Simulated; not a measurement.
# What PBE0 and CCSD(T) cost for GaSnH5O2

GaSnH5O2 has 9 atoms, and is taken here as neutral and with spin multiplicity 1. A run at the CCSD(T)/def2-SVP level (111 basis functions) needed 19 s, on 2 threads of an Arm Neoverse V1. Every run below took under a minute.

Neighbour distances include: Ga–Sn 3.17 Å, Sn–O 2.21 Å, Ga–O 1.96 Å, Sn–H 1.80 Å. Single points, run with an electronic-structure code. Settings: core potential. Each one ran with 2 threads of an Arm Neoverse V1.
- PBE0 (def2-TZVPD, 235 functions; also forces): 12 s; energy −2292.34427 hartree, HOMO–LUMO gap 5.11 eV, dipole 1.80 D
- MP2 (def2-TZVPP, 230 functions; 15 frozen orbitals): 7.8 s; energy −2290.43679 hartree, correlation energy −1.05156 hartree
- CCSD(T) (def2-SVP, 111 functions; 15 frozen orbitals): 19 s; energy −2289.69049 hartree, correlation energy −0.75106 hartree

No ratio to PBE0/def2-TZVPD is drawn for MP2/def2-TZVPP or CCSD(T)/def2-SVP, since the runs differ in settings.

The CCSD(T)/def2-SVP run was launched with `dft run input.yaml --threads 2 --pin off --max-ram 4350MiB --events-out events.jsonl --progress --plain --runs-dir runs`.

Times are wall-clock times, each measured once on a host shared with other jobs, which makes it rough. The program was a development build of December 2026, and later builds may differ in speed. Unless noted, its times include a search for a lower state from other starts. Results belong to these settings; their convergence is not shown here.
